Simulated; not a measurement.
# Timings for GaPHCl: PBE, CCSDT(Q) and more

GaPHCl has 4 atoms, and is taken here as neutral and with spin multiplicity 5, which need not be its ground state. A run at the CCSDT(Q)/cc-pVDZ level (68 basis functions) took 8.5 s, on one NVIDIA H100 GPU and 2 threads of an AMD EPYC 7R13 (Zen 3). Every run below took under a minute.

Neighbour distances: Ga–Cl 2.16 Å, Ga–P 2.32 Å, Ga–H 1.56 Å. Single points, run with an electronic-structure code. Settings: cc-pVDZ (68 functions); unrestricted.

| Method | Energy (hartree) | Correlation energy (hartree) | Wall time | Hardware | Notes |
| --- | --- | --- | --- | --- | --- |
| PBE | −2726.18479 | – | 11 s | 1 thread, AMD EPYC 7R13 (Zen 3) |  |
| r²SCAN | −2726.75838 | – | 25 s | 1 thread, AMD EPYC 7R13 (Zen 3) |  |
| HF | −2723.92777 | – | 4.7 s | 1 thread, AMD EPYC 7R13 (Zen 3) |  |
| B3LYP | −2726.89809 | – | 7.5 s | 1 thread, AMD EPYC 7R13 (Zen 3) |  |
| PBE0 | −2726.28872 | – | 4.5 s | 1 thread, AMD EPYC 7R13 (Zen 3) |  |
| ωB97M-V | −2726.66253 | – | 25 s | 1 thread, AMD EPYC 7R13 (Zen 3) |  |
| B2PLYP | −2726.11865 | – | 7.5 s | 1 thread, AMD EPYC 7R13 (Zen 3) | 24 frozen orbitals |
| RPA@PBE | −2724.36623 | −0.49301 | 15 s | 1 thread, AMD EPYC 7R13 (Zen 3) | 24 frozen orbitals |
| CCSD(T) | −2724.23511 | −0.30734 | 29 s | 1 thread, AMD EPYC 7R13 (Zen 3) | 24 frozen orbitals |
| CCSDT(Q) | −2724.23730 | −0.30952 | 8.5 s | 1 × NVIDIA H100 + 2 threads, AMD EPYC 7R13 (Zen 3) | 24 frozen orbitals |

No ratio to PBE is drawn for the higher levels, because of different hardware or searches for a lower state. CCSDT(Q) lies 2.19 millihartree below CCSD(T).

The CCSDT(Q) run was launched with `dft run in.yaml --threads 2 --pin off --events-out ev --progress --plain --max-ram 15360MiB --backend cuda --devices 0, --max-vram 18GiB`.

Each time is the wall time of a single run on a shared host, where other jobs can slow it. Other jobs may have used the GPU too. The program was a development build of December 2026, and later builds may differ in speed. Unless noted, its times include a search for a lower state from other starts. Results belong to these settings; their convergence is not shown here.
